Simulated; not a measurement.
# What PBE and PBE0 cost for MoNF3

MoNF3 has 5 atoms, and is taken here with a charge of −1 and with spin multiplicity 2. A run at the PBE0-D4/def2-TZVPD level (197 basis functions) took 12 s, on 4 threads of an Arm Neoverse V1, building on an earlier run. Every run below took under a minute.

Neighbour distances: Mo–F 1.85 Å, Mo–N 1.64 Å. Single points, run with an electronic-structure code. Settings: def2-TZVPD (197 functions); unrestricted; no search from other starts; core potential; started from an earlier run. Hardware for each run: 4 threads of an Arm Neoverse V1.

| Method | Energy (hartree) | Wall time |
| --- | --- | --- |
| PBE-D4 | −422.55544 | 8.0 s |
| r²SCAN-D4 | −422.74486 | 18 s |
| PBE0-D4 | −422.48691 | 12 s |

No ratio to PBE-D4 is drawn for r²SCAN-D4 or PBE0-D4, because of a start from an earlier run. The highest filled level lies above zero in at least one run, where the extra charge is then held only by the finite basis.

The PBE0-D4 run was launched with `dft run in.yaml --threads 4 --pin off --events-out ev --progress --plain --max-ram 3916MiB`.

Each time is the wall time of a single run on a host shared with other jobs, which makes it rough. The times of the program are those of a development build of December 2026. The results hold for the settings shown, and need not be converged.
